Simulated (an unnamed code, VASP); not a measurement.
Mg4Cd4Te8: results and run times by method

The system is an interface cell of composition Mg4Cd4Te8. A run at the HSE06 level (16 atoms, 4×3×1 k mesh) finished in 11 s in the unnamed code, on one NVIDIA GB200 GPU and 8 threads of an Arm Neoverse V2.

Cell: 16 atoms, edges of 4.589, 6.489 and 18.200 Å, angles of 90°. Single points with forces, populations and analysis of states, run with the unnamed code. Settings: a 4×3×1 k mesh; no spin polarisation. Each one ran with one NVIDIA GB200 GPU and 8 threads of an Arm Neoverse V2.

Method  Basis        Gap (eV)  Largest force (eV/Å)  Wall time
r²SCAN  PAW, 500 eV  1.83      0.118                 2.4 s
HSE06   PAW, 420 eV  2.15      0.123                 11 s

No ratio is drawn from the two times, since the runs differ in settings.

Another structure of this composition: 16 atoms, edges of 4.571, 6.464 and 18.286 Å, angles of 90°. Single point with forces and stress, computed with VASP 6.6.1. Settings: plane waves to 520 eV with PAW (Cd, Mg, Te); a 6×4×2 k mesh; no spin polarisation; PBEsol. Result: gap 1.19 eV, largest force 0.015 eV/Å.

The HSE06 run was launched with:
    dft run in.yaml --threads 8 --pin off --max-ram 118750MiB --runs-dir r --events-out ev --progress --plain --backend cuda --devices 0, --max-vram 170GiB

Each time is the wall time of a single run on a host shared with other jobs, which makes it rough. Other jobs may have used the GPU too. The times of the unnamed code are those of a development build of December 2026. Gaps lie between the cell's highest filled and lowest empty level on the k mesh. Results belong to these settings; their convergence is not shown here.
